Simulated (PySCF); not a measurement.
# What PBE and PBE0 cost for C4H6BBrF2

C4H6BBrF2 (SMILES CC(=CB(F)F)CBr) has 14 atoms, and is taken here as neutral and with spin multiplicity 1. An NMR calculation at the PBE0/pcSseg-1 level (190 basis functions) finished in 21 s in PySCF, on 1 thread of an Intel Xeon 6975P-C (Granite Rapids). Every run below took under a minute.

Neighbour distances include: C–Br 1.97 Å, B–F 1.32 Å, C–C 1.34 to 1.49 Å, B–C 1.54 Å. NMR calculation with field gradients, run with PySCF 2.14.0 (with in-house routines). Settings: pcSseg-1 (190 functions); density fitting. PBE0 took 21 s on 1 thread of an Intel Xeon 6975P-C (Granite Rapids). Result: mean C shielding 92.9 ppm, mean H shielding 28.15 ppm, HOMO–LUMO gap 6.07 eV.

Neighbour distances include: C–Br 1.97 Å, B–F 1.32 Å, C–C 1.34 to 1.49 Å, B–C 1.54 Å. NMR calculation, computed with PySCF 2.14.0 (with in-house routines). Settings: pcSseg-1 (190 functions); density fitting; continuum solvent, cyclohexane. PBE took 20 s on 1 thread of an Arm Neoverse V1. Result: mean C shielding 88.1 ppm, mean H shielding 27.99 ppm, HOMO–LUMO gap 3.98 eV.

Each time is the wall time of a single run on a shared host, where other jobs can slow it. The results hold for the settings shown, and need not be converged.
